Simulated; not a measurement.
# What r²SCAN and CCSD(T) cost for CH6BSi

CH6BSi (SMILES C[B+][SiH3]) has 9 atoms, and is taken here with a charge of +1 and with spin multiplicity 1. A run at the CCSD(T)/def2-TZVP level (135 basis functions) needed 25 s, on 1 thread of an Intel Xeon at 2.5 GHz (Skylake/Cascade Lake).

Neighbour distances: B–Si 2.02 Å, B–C 1.47 Å, Si–H 1.49 Å, C–H 1.11 Å. Single points, run with an electronic-structure code. Each run used 1 thread of an Intel Xeon at 2.5 GHz (Skylake/Cascade Lake).

| Method | Basis | Energy (hartree) | Correlation energy (hartree) | HOMO–LUMO gap (eV) | Wall time | Notes |
| --- | --- | --- | --- | --- | --- | --- |
| PBE0 | def2-TZVPD (171 functions) | −355.53742 | – | 7.05 | 18 s | also forces |
| CCSD(T) | def2-TZVP (135 functions) | −355.12457 | −0.41486 | – | 25 s | 7 frozen orbitals |

No ratio is drawn from the two times, since the runs differ in settings. A busy host probably lengthened the run of PBE0/def2-TZVPD.

Another geometry was used too. Neighbour distances: B–Si 1.96 Å, B–C 1.46 Å, Si–H 1.46 to 1.47 Å, C–H 1.10 Å. Single point, run with an electronic-structure code. Settings: def2-SVP (76 functions); no search from other starts. r²SCAN-D4 took 3.9 s on 1 thread of an Intel Xeon at 2.5 GHz (Skylake/Cascade Lake). Result: energy −355.50088 hartree.

The CCSD(T)/def2-TZVP run was launched with `dft run input.yaml --threads 1 --pin off --max-ram 2610MiB --events-out events.jsonl --progress --plain --runs-dir runs`.

Times are wall-clock times, each measured once on a host shared with other jobs, which makes it rough. The program was a development build of December 2026, and later builds may differ in speed. Unless noted, its times include a search for a lower state from other starts. The results hold for the settings shown, and need not be converged.
